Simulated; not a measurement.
# SrTi35O72 at 2 levels of theory: results, times and hardware

The system is a supercell of composition SrTi35O72 with a charge of −2 per cell. A run at the HSE06 level (108 atoms, 1×1×1 shifted k mesh) needed 44 s, on one NVIDIA GB200 GPU and 8 threads of an Arm Neoverse V2. Every run below took under a minute.

Cell: 108 atoms, edges of 11.311, 11.311 and 9.548 Å, angles of 90°, 11.31 Å³ per atom. Single point with forces, populations and analysis of states, run with an electronic-structure code. Settings: plane waves to 420 eV with PAW; a 1×1×1 shifted k mesh; no spin polarisation; symmetry off. HSE06 took 44 s on one NVIDIA GB200 GPU and 8 threads of an Arm Neoverse V2. Result: gap 4.00 eV, largest force 0.360 eV/Å.

Starting cell: 108 atoms, edges of 11.311, 11.311 and 9.548 Å, angles of 90°, 11.31 Å³ per atom. Its atoms' positions may differ from those above. Relaxation of the atoms, computed with an electronic-structure code. Further output: populations. Settings: plane waves to 420 eV with PAW; a 1×1×1 shifted k mesh; no spin polarisation; symmetry off. PBEsol took 12 s on one NVIDIA GB200 GPU and 8 threads of an Arm Neoverse V2. Result: gap 2.47 eV.

The HSE06 run was launched with `dft run in.yaml --threads 8 --pin off --max-ram 118750MiB --runs-dir r --events-out ev --progress --plain --backend cuda --devices 0, --max-vram 170GiB`.

Times are wall-clock times, each measured once on a shared host, where other jobs can slow it. Other jobs may have used the GPU too. The times of the program are those of a development build of December 2026. Gaps lie between the cell's highest filled and lowest empty level on the k mesh. The results hold for the settings shown, and need not be converged.
